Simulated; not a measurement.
Timings for CrN2H2F2: PBE, RPA@PBE and more

CrN2H2F2 has 7 atoms, and is taken here as neutral and with spin multiplicity 1. A run at the RPA@PBE/def2-TZVP level (181 basis functions) needed 4.2 s, on 4 threads of an Arm Neoverse V1, building on an earlier run.

Neighbour distances: Cr–F 1.71 Å, Cr–N 1.58 Å, N–H 1.02 Å. Single points, run with an electronic-structure code. Settings: def2-TZVP (181 functions); no search from other starts; started from an earlier run. Each one ran with 4 threads of an Arm Neoverse V1.

Method        Energy (hartree)  Correlation energy (hartree)  HOMO–LUMO gap (eV)  Dipole (D)  Wall time  Notes
BLYP-D4       −1355.12261       –                             3.14                –           2.0 s
PBE-D4        −1354.56666       –                             3.16                –           1.8 s
r²SCAN-D4     −1354.91288       –                             3.44                –           3.5 s
HF            −1352.12079       –                             12.17               5.44        4.2 s      also forces
BHLYP-D4      −1354.75467       –                             7.89                –           3.0 s
CAM-B3LYP-D4  −1354.97175       –                             7.96                –           2.9 s
PBE0-D4       −1354.48604       –                             5.45                –           2.5 s
B2PLYP        −1354.72130       –                             –                   –           4.6 s      9 frozen orbitals
RPA@PBE       −1354.29865       −2.29560                      –                   –           4.2 s      9 frozen orbitals

No ratio to PBE-D4 is drawn for the higher levels, because of a start from an earlier run.

The RPA@PBE run was launched with:
    dft run in.yaml --threads 4 --pin off --events-out ev --progress --plain --max-ram 3916MiB

Times are wall-clock times, each measured once on a host shared with other jobs, which makes it rough. The program was a development build of December 2026, and later builds may differ in speed. The results hold for the settings shown, and need not be converged.
